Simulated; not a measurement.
# What PBE and CCSDT(Q) cost for Ga2PH

Ga2PH has 4 atoms, and is taken here with a charge of +1 and with spin multiplicity 4, which need not be its ground state. A run at the CCSDT(Q)/cc-pVDZ level (77 basis functions) finished in 79 s, on 1 thread of an Arm Neoverse V1.

Neighbour distances: Ga–Ga 2.62 Å, Ga–P 2.29 Å, Ga–H 1.82 Å. Single points, run with an electronic-structure code. Settings: cc-pVDZ (77 functions). Hardware for each run: 1 thread of an Arm Neoverse V1.

| Method | Energy (hartree) | Correlation energy (hartree) | Wall time | Notes |
| --- | --- | --- | --- | --- |
| PBE | −4190.52350 | – | 8.5 s | unrestricted |
| revPBE | −4190.92365 | – | 8.5 s | unrestricted |
| r²SCAN | −4191.20974 | – | 24 s | unrestricted |
| HF | −4187.46969 | – | 7.5 s | unrestricted |
| B3LYP | −4191.37556 | – | 7.5 s | unrestricted |
| PBE0 | −4190.63017 | – | 8.0 s | unrestricted |
| ωB97M-V | −4191.03246 | – | 29 s | unrestricted |
| B2PLYP | −4190.29483 | – | 8.5 s | 33 frozen orbitals; unrestricted |
| MP2 | −4187.63714 | −0.17643 | 1.7 s | 33 frozen orbitals; restricted open-shell; no search from other starts |
| RPA@PBE | −4187.76456 | −0.34692 | 18 s | 33 frozen orbitals; unrestricted |
| CCSD(T) | −4187.68130 | −0.21161 | 24 s | 33 frozen orbitals; unrestricted |
| CCSDT(Q) | −4187.68365 | −0.21395 | 79 s | 33 frozen orbitals; unrestricted |

No ratio to PBE is drawn for the higher levels, because of different settings or searches for a lower state. CCSDT(Q) lies 2.35 millihartree below CCSD(T).

The CCSDT(Q) run was launched with `dft run in.yaml --threads 1 --pin off --events-out ev --progress --plain --max-ram 2393MiB`.

Each time is the wall time of a single run on a host shared with other jobs, which makes it rough. The times of the program are those of a development build of December 2026. Unless noted, its times include a search for a lower state from other starts. The results hold for the settings shown, and need not be converged.
